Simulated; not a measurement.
# CHInN at 3 levels of theory: results, times and hardware

CHInN (SMILES [CH]1=[N][In]1) has 4 atoms, and is taken here as neutral and with spin multiplicity 2. A run at the CCSD(T)/def2-TZVP level (118 basis functions) finished in 73 s, on 1 thread of an Arm Neoverse V1.

Neighbour distances: In–N 2.45 Å, In–C 2.46 Å, C–N 1.21 Å, C–H 1.11 Å. Single points, computed with an electronic-structure code. Settings: unrestricted; core potential. Each run used 1 thread of an Arm Neoverse V1.
- PBE0 (def2-TZVPD, 139 functions; also forces): 7.8 s; energy −283.47443 hartree, dipole 2.08 D
- CCSD(T) (def2-TZVP, 118 functions; 6 frozen orbitals): 73 s; energy −282.74273 hartree, correlation energy −0.63489 hartree

No cost ratio is given, since the runs differ in settings.

Another geometry was used too. Neighbour distances: In–N 2.29 Å, In–C 2.43 Å, C–N 1.23 Å, C–H 1.09 Å. Single point, run with an electronic-structure code. Settings: def2-SVP (59 functions); unrestricted; no search from other starts; core potential. r²SCAN-D4 took 3.0 s on 1 thread of an Arm Neoverse V1. Result: energy −283.48630 hartree.

The CCSD(T)/def2-TZVP run was launched with `dft run input.yaml --threads 1 --pin off --max-ram 2610MiB --events-out events.jsonl --progress --plain --runs-dir runs`.

Times are wall-clock times, each measured once on a shared host, where other jobs can slow it. The times of the program are those of a development build of December 2026. Unless noted, its times include a search for a lower state from other starts. The results hold for the settings shown, and need not be converged.
